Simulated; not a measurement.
# Timings for CH3BOSi: PBE, CCSD(T) and more

CH3BOSi has 7 atoms, and is taken here as neutral and with spin multiplicity 1. A run at the CCSD(T)/def2-TZVPP level (177 basis functions) took 36 s, on 2 threads of an Arm Neoverse V1. Every run below took under a minute.

Neighbour distances include: Si–O 1.70 Å, Si–C 1.92 Å, B–Si 2.21 Å, B–O 1.39 Å. Single points, run with an electronic-structure code. Settings: def2-TZVPP (177 functions). Hardware for each run: 2 threads of an Arm Neoverse V1.

| Method | Energy (hartree) | Correlation energy (hartree) | HOMO–LUMO gap (eV) | Wall time | Notes |
| --- | --- | --- | --- | --- | --- |
| PBE-D4 | −429.24941 | – | – | 1.9 s |  |
| r²SCAN-D4 | −429.46034 | – | – | 3.8 s |  |
| B3LYP-D4 | −429.60160 | – | – | 2.6 s |  |
| PBE0-D4 | −429.28390 | – | 4.47 | 2.3 s |  |
| ωB97M-V | −429.50333 | – | – | 8.0 s |  |
| CCSD(T) | −428.83636 | −0.64997 | – | 36 s | 8 frozen orbitals |

With matching settings and hardware, r²SCAN-D4 took about 2.1 times as long as PBE-D4, ωB97M-V about 4.3 times and CCSD(T) about 19 times.

The CCSD(T) run was launched with `dft run in.yaml --threads 2 --pin off --events-out ev --progress --plain --max-ram 4352MiB`.

Each time is the wall time of a single run on a shared host, where other jobs can slow it. The program was a development build of December 2026, and later builds may differ in speed. Unless noted, its times include a search for a lower state from other starts. Results belong to these settings; their convergence is not shown here.
